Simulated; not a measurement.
# How long does CCSD(T) take for C2H5AlClN?

C2H5AlClN has 10 atoms, and is taken here as neutral and with spin multiplicity 1. A run at the CCSD(T)/def2-TZVPP level (247 basis functions) needed 94 s, on 4 threads of an Arm Neoverse V2. Every run below took under five minutes.

Neighbour distances include: Al–Cl 2.12 Å, Al–N 1.90 Å, Al–C 1.95 Å, C–N 1.29 Å. Single points, computed with an electronic-structure code. Each run used 4 threads of an Arm Neoverse V2.

| Method | Basis | Energy (hartree) | Correlation energy (hartree) | HOMO–LUMO gap (eV) | Dipole (D) | Wall time | Notes |
| --- | --- | --- | --- | --- | --- | --- | --- |
| PBE-D4 | def2-TZVPP (247 functions) | −836.24808 | – | 4.05 | 4.59 | 2.1 s | also forces |
| r²SCAN-D4 | def2-TZVPP (247 functions) | −836.60918 | – | 4.57 | 4.68 | 4.1 s | also forces |
| PBE0-D4 | def2-TZVPP (247 functions) | −836.32120 | – | 6.50 | – | 2.7 s |  |
| ωB97M-V | def2-TZVPP (247 functions) | −836.64587 | – | 11.01 | 4.61 | 9.5 s | also forces |
| ωB97X-V | def2-TZVPP (247 functions) | −836.59463 | – | 11.26 | – | 6.5 s |  |
| B2PLYP | def2-TZVPP (247 functions) | −836.38076 | – | – | – | 4.4 s | 13 frozen orbitals |
| MP2 | def2-QZVPP (461 functions) | −835.54144 | −0.85417 | – | – | 17 s | 13 frozen orbitals |
| CCSD(T) | def2-TZVPP (247 functions) | −835.53732 | −0.87610 | – | – | 94 s | 13 frozen orbitals |

At the same numerical settings on the same kind of machine, r²SCAN-D4/def2-TZVPP took about 2.0 times as long as PBE-D4/def2-TZVPP, and ωB97M-V/def2-TZVPP about 4.5 times. No ratio to PBE-D4/def2-TZVPP is drawn for the other higher levels, since the runs differ in settings.

The CCSD(T)/def2-TZVPP run was launched with `dft run in.yaml --threads 4 --pin off --events-out ev --progress --plain --max-ram 10444MiB`.

Times are wall-clock times, each measured once on a host shared with other jobs, which makes it rough. The times of the program are those of a development build of December 2026. Unless noted, its times include a search for a lower state from other starts. The results hold for the settings shown, and need not be converged.
